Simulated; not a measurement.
# How long does r²SCAN take for LiPd2?

The system is a crystal of composition LiPd2. A relaxation of cell and atoms at the r²SCAN level (6 atoms, 6×6×6 k mesh) took 43 s, on 1 thread of an Arm Neoverse V1. Every run below took under a minute.

Starting cell: 6 atoms, space group Fd-3m, edges of 5.042 Å, angles of 60°, 15.11 Å³ per atom. Relaxation of cell and atoms, computed with an electronic-structure code. Settings: plane waves to 500 eV with PAW; a 6×6×6 k mesh; no spin polarisation. r²SCAN took 43 s on 1 thread of an Arm Neoverse V1. Result: relaxed volume 16.50 Å³/atom, no gap.

Starting cell: 6 atoms, space group Fd-3m, edges of 5.259 Å, angles of 60°, 17.14 Å³ per atom. Relaxation of cell and atoms, computed with an electronic-structure code. Further output: fields on a grid. Settings: plane waves to 420 eV with PAW; a 10×10×10 k mesh; no spin polarisation. PBE took 57 s on 1 thread of an Arm Neoverse V1. Result: relaxed volume 16.96 Å³/atom, no gap.

The r²SCAN run was launched with `dft run input.yaml --threads 1 --pin off --max-ram 2560MiB --backend cpu --events-out ev --progress --plain --runs-dir out`.

Times are wall-clock times, each measured once on a host shared with other jobs, which makes it rough. The program was a development build of December 2026, and later builds may differ in speed. The results hold for the settings shown, and need not be converged.
